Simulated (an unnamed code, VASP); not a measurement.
The cost of calculations on In2Ga4P6

The system is an interface cell of composition In2Ga4P6. A run at the HSE06 level (12 atoms, 4×4×1 k mesh) needed 35 s in the unnamed code, on one NVIDIA H100 GPU and 2 threads of an AMD EPYC 7R13 (Zen 3).

Cell: 12 atoms, edges of 3.846, 3.846 and 19.675 Å, angles of 90°, 90° and 120°. Single points with forces, populations and analysis of states, computed with the unnamed code. Settings: a 4×4×1 k mesh; no spin polarisation. Hardware for each run: one NVIDIA H100 GPU and 2 threads of an AMD EPYC 7R13 (Zen 3).

Method  Basis        Gap (eV)  Largest force (eV/Å)  Wall time  Notes
r²SCAN  PAW, 500 eV  1.22      0.064                 16 s
HSE06   PAW, 420 eV  1.62      0.044                 35 s       also fields on a grid

No cost ratio is given, since the runs differ in settings.

The cell is the same as above. Single points with forces and stress, run with VASP 6.6.1. Settings: no spin polarisation. Each one ran with 1 MPI rank on an Intel Xeon (Emerald Rapids).

Method  Basis                        k mesh  Gap (eV)  Largest force (eV/Å)  Notes
PBEsol  PAW (Ga_d, In_d, P), 400 eV  6×6×2   0.87      0.007
r²SCAN  PAW (Ga_d, In_d, P), 440 eV  4×4×1   1.21      0.041                 also fields on a grid

The HSE06 run was launched with:
    dft run in.yaml --threads 2 --pin off --max-ram 30400MiB --runs-dir r --events-out ev --progress --plain --backend cuda --devices 0, --max-vram 18GiB

Times are wall-clock times, each measured once on a host shared with other jobs, which makes it rough. Other jobs may have used the GPU too. The unnamed code was a development build of December 2026, and later builds may differ in speed. Gaps lie between the cell's highest filled and lowest empty level on the k mesh. The results hold for the settings shown, and need not be converged.
